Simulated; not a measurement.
# Ag2BrCl at 2 levels of theory: results, times and hardware

The system is a periodic cell of composition Ag2BrCl. A run at the HSE06 level (64 atoms, 1×1×1 k mesh) needed 26 s, on one NVIDIA GB200 GPU and 8 threads of an Arm Neoverse V2. Every run below took under a minute.

Cell: 64 atoms, space group P1, edges of 11.129 Å, angles of 90°, 21.54 Å³ per atom. Single point with forces, populations and analysis of states, run with an electronic-structure code. Settings: plane waves to 420 eV with PAW; a 1×1×1 k mesh; no spin polarisation. HSE06 took 26 s on one NVIDIA GB200 GPU and 8 threads of an Arm Neoverse V2. Result: gap 2.06 eV, largest force 0.040 eV/Å.

Starting cell: 64 atoms, space group P1, edges of 11.123 Å, angles of 90°, 21.50 Å³ per atom. Relaxation of the atoms and part of the cell, run with an electronic-structure code. Further output: populations. Settings: plane waves to 420 eV with PAW; a 1×1×1 shifted k mesh; no spin polarisation; symmetry off. PBEsol took 5.7 s on one NVIDIA GB200 GPU and 8 threads of an Arm Neoverse V2. Result: relaxed volume 21.54 Å³/atom, gap 1.59 eV.

The HSE06 run was launched with `dft run in.yaml --threads 8 --pin off --max-ram 118750MiB --runs-dir r --events-out ev --progress --plain --backend cuda --devices 0, --max-vram 170GiB`.

Times are wall-clock times, each measured once on a shared host, where other jobs can slow it. Other jobs may have used the GPU too. The times of the program are those of a development build of December 2026. Gaps are read on the k mesh, which can miss the band edges. Results belong to these settings; their convergence is not shown here.
